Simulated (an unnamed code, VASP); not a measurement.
# How long does HSE06 take for Ga12As9P3?

The system is an interface cell of composition Ga12As9P3. A run at the HSE06 level (24 atoms, 4×4×1 k mesh) needed 17 s in the unnamed code, on one NVIDIA GB200 GPU and 8 threads of an Arm Neoverse V2.

Cell: 24 atoms, edges of 3.846, 3.846 and 34.452 Å, angles of 90°. Single point with forces, populations and analysis of states, computed with the unnamed code. Settings: plane waves to 420 eV with PAW; a 4×4×1 k mesh; no spin polarisation. HSE06 took 17 s on one NVIDIA GB200 GPU and 8 threads of an Arm Neoverse V2. Result: gap 1.68 eV, largest force 0.031 eV/Å.

Another structure of this composition: 24 atoms, edges of 3.846, 3.846 and 34.375 Å, angles of 90°. Single point with forces and stress, run with VASP 6.6.1. Settings: plane waves to 400 eV with PAW (As, Ga_d, P); a 6×6×1 k mesh; no spin polarisation; PBEsol. Result: gap 0.83 eV, largest force 0.071 eV/Å.

The HSE06 run was launched with `dft run in.yaml --threads 8 --pin off --max-ram 118750MiB --runs-dir r --events-out ev --progress --plain --backend cuda --devices 0, --max-vram 170GiB`.

Each time is the wall time of a single run on a shared host, where other jobs can slow it. Other jobs may have used the GPU too. The times of the unnamed code are those of a development build of December 2026. Gaps lie between the cell's highest filled and lowest empty level on the k mesh. The results hold for the settings shown, and need not be converged.
